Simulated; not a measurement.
# The cost of calculations on MgAlH2F

MgAlH2F has 5 atoms, and is taken here as neutral and with spin multiplicity 1. A geometry optimisation at the PBE0-D4/def2-TZVP level (112 basis functions) took 27 s, on 2 threads of an Arm Neoverse V2. Every run below took under a minute.

Neighbour distances at the start: Mg–Al 2.89 Å, Al–F 1.78 Å, Mg–F 2.16 Å, Al–H 1.59 Å. Geometry optimisation, run with an electronic-structure code. Settings: def2-TZVP (112 functions). PBE0-D4 took 27 s on 2 threads of an Arm Neoverse V2. Result: energy −543.33871 hartree, dipole 3.44 D.

Neighbour distances at the start: Mg–Al 2.71 Å, Al–F 1.81 Å, Mg–F 1.78 Å, Al–H 1.60 Å. Geometry optimisation, computed with an electronic-structure code. Settings: def2-SVP (60 functions). PBE-D4 took 10 s on 2 threads of an Arm Neoverse V1. Result: energy −543.01397 hartree, dipole 1.08 D.

The PBE0-D4/def2-TZVP run was launched with `dft run in.yaml --threads 2 --pin off --events-out ev --progress --plain --max-ram 4352MiB`.

Times are wall-clock times, each measured once on a host shared with other jobs, which makes it rough. The times of the program are those of a development build of December 2026. Unless noted, its times include a search for a lower state from other starts. The results hold for the settings shown, and need not be converged.
